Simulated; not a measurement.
# How long does HSE06 take for B18N17Se?

The system is a supercell of composition B18N17Se. A run at the HSE06 level (36 atoms, 1×1×1 shifted k mesh) took 28 s, on one NVIDIA H100 GPU and 2 threads of an AMD EPYC 7R13 (Zen 3), building on an earlier run.

Cell: 36 atoms, edges of 7.465, 7.465 and 6.495 Å, angles of 90°, 90° and 120°, 8.71 Å³ per atom. Single points with forces, computed with an electronic-structure code. Settings: a 1×1×1 shifted k mesh; spin-polarised; total moment held. Hardware for each run: one NVIDIA H100 GPU and 2 threads of an AMD EPYC 7R13 (Zen 3).
- PBE (plane waves to 550 eV with PAW (an earlier set)): 11 s; gap 0.45 eV, largest force 0.020 eV/Å, net moment 1.00 μB
- r²SCAN (plane waves to 500 eV with PAW (an earlier set)): 15 s; gap 0.70 eV, largest force 0.279 eV/Å, net moment 1.00 μB
- HSE06 (plane waves to 420 eV with PAW (an earlier set); started from an earlier run; also populations, field gradients and analysis of states): 28 s; gap 1.13 eV, largest force 0.333 eV/Å, net moment 1.00 μB

No ratio to PBE is drawn for r²SCAN or HSE06, since the runs differ in settings. At one k point in this cell, the results of HSE06 may be off.

Each time is the wall time of a single run on a host shared with other jobs, which makes it rough. Other jobs may have used the GPU too. The times of the program are those of a development build of December 2026. With spin, its times can include a search for a lower state. Gaps lie between the cell's highest filled and lowest empty level on the k mesh. The 1×1×1 mesh is coarse, and a denser one would cost more. Results belong to these settings; their convergence is not shown here.
